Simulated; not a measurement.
# The cost of calculations on TaSi22O48

The system is a supercell of composition TaSi22O48 with a charge of +1 per cell. A run at the HSE06 level (71 atoms, 1×1×1 shifted k mesh) finished in 30 s, on one NVIDIA GB200 GPU and 8 threads of an Arm Neoverse V2. Every run below took under a minute.

Cell: 71 atoms, edges of 9.902, 9.902 and 10.886 Å, angles of 90°, 90° and 120°, 13.02 Å³ per atom. Single point with forces, populations and analysis of states, computed with an electronic-structure code. Settings: plane waves to 420 eV with PAW; a 1×1×1 shifted k mesh; spin-polarised; symmetry off. HSE06 took 30 s on one NVIDIA GB200 GPU and 8 threads of an Arm Neoverse V2. Result: gap 2.07 eV, largest force 1.594 eV/Å, net moment 4.00 μB.

The forces show that the atoms are well away from equilibrium.

Starting cell: 71 atoms, edges of 9.902, 9.902 and 10.886 Å, angles of 90°, 90° and 120°, 13.02 Å³ per atom. Its atoms' positions may differ from those above. Relaxation of the atoms, computed with an electronic-structure code. Further output: populations. Settings: plane waves to 420 eV with PAW; a 1×1×1 shifted k mesh; spin-polarised; symmetry off. PBEsol took 19 s on one NVIDIA GB200 GPU and 8 threads of an Arm Neoverse V2. Result: gap 0.33 eV, net moment 2.00 μB.

The HSE06 run was launched with `dft run in.yaml --threads 8 --pin off --max-ram 118750MiB --runs-dir r --events-out ev --progress --plain --backend cuda --devices 0, --max-vram 170GiB`.

Each time is the wall time of a single run on a host shared with other jobs, which makes it rough. Other jobs may have used the GPU too. The times of the program are those of a development build of December 2026. With spin, its times can include a search for a lower state. Gaps lie between the cell's highest filled and lowest empty level on the k mesh. The 1×1×1 mesh is coarse, and a denser one would cost more. Some runs may not have reached the lowest state. Results belong to these settings; their convergence is not shown here.
